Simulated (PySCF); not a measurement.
# Timings for C11H16Br2NO: PBE, B3LYP and more

C11H16Br2NO (SMILES C[N+](C)(C)CCc1cc(Br)c(O)c(Br)c1) has 31 atoms, and is taken here with a charge of +1 and with spin multiplicity 1. An NMR calculation at the B3LYP/pcSseg-1 level (383 basis functions) took 9.6 min in PySCF, on 1 thread of an AMD EPYC 9R14 (Zen 4).

Neighbour distances include: C–Br 1.90 to 1.92 Å, C–O 1.33 Å, C–N 1.47 to 1.50 Å, C–C 1.38 to 1.53 Å. NMR calculations, computed with PySCF 2.14.0 (with in-house routines). Settings: pcSseg-1 (383 functions); density fitting. Hardware for each run: 1 thread of an AMD EPYC 9R14 (Zen 4).

| Method | Mean C shielding (ppm) | Mean H shielding (ppm) | HOMO–LUMO gap (eV) | Wall time | Notes |
| --- | --- | --- | --- | --- | --- |
| PBE | 82.8 | 27.80 | 3.80 | 12 min |  |
| B3LYP | 80.3 | 28.02 | 5.28 | 9.6 min |  |
| PBE0 | 86.7 | 27.89 | 5.65 | 11 min | also fields on a grid |

No ratio to PBE is drawn for B3LYP or PBE0, because of different settings or possibly different loads on the hosts. A busy host probably lengthened the runs of PBE, B3LYP and PBE0.

Times are wall-clock times, each measured once on a host shared with other jobs, which makes it rough. Results belong to these settings; their convergence is not shown here.
